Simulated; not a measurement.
# The cost of calculations on CH5FInN

CH5FInN (SMILES N[CH](F)[InH2]) has 9 atoms, and is taken here as neutral and with spin multiplicity 1. A run at the CCSD(T)/def2-TZVPP level (213 basis functions) finished in 2.0 min, on 4 threads of an Arm Neoverse V1. Every run below took under five minutes.

Neighbour distances include: In–C 2.19 Å, C–F 1.44 Å, C–N 1.40 Å, In–H 1.72 to 1.73 Å. Single points, run with an electronic-structure code. Settings: core potential. Hardware for each run: 4 threads of an Arm Neoverse V1.

| Method | Basis | Energy (hartree) | Correlation energy (hartree) | HOMO–LUMO gap (eV) | Dipole (D) | Wall time | Notes |
| --- | --- | --- | --- | --- | --- | --- | --- |
| LDA | def2-TZVPP (213 functions) | −384.10035 | – | 3.33 | – | 1.1 s |  |
| revPBE-D4 | def2-TZVPP (213 functions) | −385.89061 | – | 3.50 | – | 1.7 s |  |
| B97M-V | def2-TZVPP (213 functions) | −385.84211 | – | 3.75 | – | 7.5 s |  |
| r²SCAN-D4 | def2-TZVPP (213 functions) | −385.85929 | – | 3.95 | 1.27 | 4.2 s | also forces |
| HSE06-D4 | def2-TZVPP (213 functions) | −385.66921 | – | 4.67 | – | 2.4 s |  |
| PBE0-D4 | def2-TZVPP (213 functions) | −385.68035 | – | 5.42 | – | 2.4 s |  |
| r²SCANh-D4 | def2-TZVPP (213 functions) | −385.83451 | – | 4.68 | – | 4.1 s |  |
| B2PLYP | def2-TZVPP (213 functions) | −385.53288 | – | – | – | 4.3 s | 7 frozen orbitals |
| MP2 | def2-QZVPP (403 functions) | −385.08941 | −1.16904 | – | – | 14 s | 7 frozen orbitals |
| RPA@PBE | def2-TZVPP (213 functions) | −385.28445 | −1.43491 | – | – | 4.7 s | 7 frozen orbitals |
| CCSD(T) | def2-TZVPP (213 functions) | −384.89211 | −0.98198 | – | – | 2.0 min | 7 frozen orbitals |

On like hardware and at like settings, B2PLYP/def2-TZVPP took about 4.1 times as long as LDA/def2-TZVPP, RPA@PBE/def2-TZVPP about 4.4 times and CCSD(T)/def2-TZVPP about 110 times. No ratio to LDA/def2-TZVPP is drawn for r²SCAN-D4/def2-TZVPP or MP2/def2-QZVPP, since the runs differ in settings.

The CCSD(T)/def2-TZVPP run was launched with `dft run in.yaml --threads 4 --pin off --events-out ev --progress --plain --max-ram 10444MiB`.

Times are wall-clock times, each measured once on a host shared with other jobs, which makes it rough. The program was a development build of December 2026, and later builds may differ in speed. Unless noted, its times include a search for a lower state from other starts. Results belong to these settings; their convergence is not shown here.
